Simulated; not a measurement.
How long does PBE0 take for Tl3H4?

Tl3H4 has 7 atoms, and is taken here with a charge of −1 and with spin multiplicity 3, which need not be its ground state. A run at the PBE0-D4/def2-TZVPD level (204 basis functions) took 15 s, on 4 threads of an Arm Neoverse V1.

Neighbour distances: Tl–Tl 3.08 to 3.62 Å, Tl–H 1.89 to 2.16 Å. No bond of normal length joins Tl3H3 and H, which come within 2.33 Å. Single points, computed with an electronic-structure code. Settings: def2-TZVPD (204 functions); unrestricted; no search from other starts; core potential. Hardware for each run: 4 threads of an Arm Neoverse V1.

Method     Energy (hartree)  Wall time  Notes
PBE-D4     −520.01910        7.0 s      started from an earlier run
r²SCAN-D4  −520.14880        17 s       started from an earlier run
PBE0-D4    −519.89996        15 s

No ratio to PBE-D4 is drawn for r²SCAN-D4 or PBE0-D4, because of different settings or a start from an earlier run. The highest filled level lies above zero in at least one run, where the extra charge is then held only by the finite basis.

The PBE0-D4 run was launched with:
    dft run in.yaml --threads 4 --pin off --events-out ev --progress --plain --max-ram 3916MiB

Each time is the wall time of a single run on a host shared with other jobs, which makes it rough. The program was a development build of December 2026, and later builds may differ in speed. The results hold for the settings shown, and need not be converged.
